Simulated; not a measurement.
# Timings for Si8CO16: PBE, HSE06 and more

The system is a supercell of composition Si8CO16. A run at the HSE06 level (25 atoms, 1×1×1 shifted k mesh) finished in 12 s, on 8 threads of an Arm Neoverse V2.

Cell: 25 atoms, edges of 8.726, 8.726 and 7.186 Å, angles of 65.7°, 65.7° and 48.6°, 14.65 Å³ per atom. Single points with forces, run with an electronic-structure code. Settings: no spin polarisation. Each run used 8 threads of an Arm Neoverse V2.
- LDA (plane waves to 420 eV with PAW (an earlier set); 1×1×1 shifted mesh): 1.3 s; gap 0.98 eV, largest force 0.790 eV/Å
- PBE (plane waves to 420 eV with PAW (an earlier set); 2×2×2 shifted mesh): 2.9 s; gap 1.08 eV, largest force 0.044 eV/Å
- r²SCAN (plane waves to 500 eV with PAW (an earlier set); 1×1×1 shifted mesh): 2.4 s; gap 1.54 eV, largest force 0.384 eV/Å
- HSE06 (plane waves to 420 eV with PAW (an earlier set); 1×1×1 shifted mesh): 12 s; gap 2.84 eV, largest force 0.728 eV/Å

At the same numerical settings on the same kind of machine, HSE06 took about 8.9 times as long as LDA. No ratio to LDA is drawn for r²SCAN, since the runs differ in settings. The gap is 1.86 eV wider with HSE06 than with LDA.

The HSE06 run was launched with `dft run input.yaml --threads 8 --pin off --max-ram 18841MiB --backend cpu --events-out ev --progress --plain --runs-dir out`.

Each time is the wall time of a single run on a host shared with other jobs, which makes it rough. The program was a development build of December 2026, and later builds may differ in speed. Gaps lie between the cell's highest filled and lowest empty level on the k mesh. The 1×1×1 mesh is coarse, and a denser one would cost more. The results hold for the settings shown, and need not be converged.
